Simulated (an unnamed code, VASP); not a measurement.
Timings for Pt18: r²SCAN

The system is an interface cell of composition Pt18. A relaxation of the atoms and part of the cell at the r²SCAN+rVV10 level (18 atoms, 7×5×4 k mesh) finished in 12 min in the unnamed code, on 4 threads of an Intel Xeon Platinum 8375C (Ice Lake).

Starting cell: 18 atoms, edges of 3.925, 6.206 and 12.892 Å, angles of 90°. Relaxation of the atoms and part of the cell, run with the unnamed code. Settings: plane waves to 500 eV with PAW (an earlier set); a 7×5×4 k mesh; no spin polarisation. r²SCAN+rVV10 took 12 min on 4 threads of an Intel Xeon Platinum 8375C (Ice Lake). Result: no gap.

Another structure of this composition: 18 atoms, edges of 3.918, 6.195 and 11.913 Å, angles of 90°. Single point with forces and stress, run with VASP 6.6.1. Settings: plane waves to 400 eV with PAW (Pt); a 10×6×5 k mesh; no spin polarisation. PBEsol result: no gap, largest force 0.009 eV/Å.

The r²SCAN+rVV10 run was launched with:
    dft run input.yaml --threads 4 --pin off --max-ram 10240MiB --backend cpu --events-out ev --progress --plain --runs-dir out

Each time is the wall time of a single run on a host shared with other jobs, which makes it rough. The unnamed code was a development build of December 2026, and later builds may differ in speed. The results hold for the settings shown, and need not be converged.
